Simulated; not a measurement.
HfTiO4 at 4 levels of theory: results, times and hardware

The system is a periodic cell of composition HfTiO4. A run at the HSE06 level (12 atoms, 4×4×4 k mesh) finished in 2.4 min, on one NVIDIA H100 GPU and 2 threads of an AMD EPYC 7R13 (Zen 3). Every run below took under five minutes.

Cell: 12 atoms, space group P-1, edges of 5.021, 4.879 and 5.353 Å, angles of 87.8°, 94.6° and 85.8°, 10.85 Å³ per atom. Single points with forces, stress and bands on a path, run with an electronic-structure code. Settings: no spin polarisation. Each one ran with one NVIDIA H100 GPU and 2 threads of an AMD EPYC 7R13 (Zen 3).

Method  Basis        k mesh  Gap (eV)  Pressure (GPa)  Largest force (eV/Å)  Wall time
PBE     PAW, 420 eV  6×6×6   3.27      5.4             0.108                 12 s
r²SCAN  PAW, 500 eV  6×6×6   3.68      0.0             0.005                 10 s
HSE06   PAW, 420 eV  4×4×4   4.98      −1.3            0.268                 2.4 min
PBE0    PAW, 420 eV  4×4×4   5.75      −1.3            0.282                 1.8 min

No ratio to PBE is drawn for r²SCAN, HSE06 or PBE0, since the runs differ in settings.

Starting cell: 12 atoms, space group P-1, edges of 5.084, 4.938 and 5.431 Å, angles of 86.1°, 96.2° and 86.6°, 11.24 Å³ per atom. Relaxation of cell and atoms, run with an electronic-structure code. Further output: fields on a grid. Settings: plane waves to 500 eV with PAW; a 6×6×4 k mesh; no spin polarisation. r²SCAN took 53 s on one NVIDIA H100 GPU and 2 threads of an AMD EPYC 7R13 (Zen 3). Result: relaxed volume 10.85 Å³/atom, gap 3.68 eV.

Each time is the wall time of a single run on a host shared with other jobs, which makes it rough. Other jobs may have used the GPU too. The times of the program are those of a development build of December 2026. Gaps are read on the k mesh, which can miss the band edges. Results belong to these settings; their convergence is not shown here.
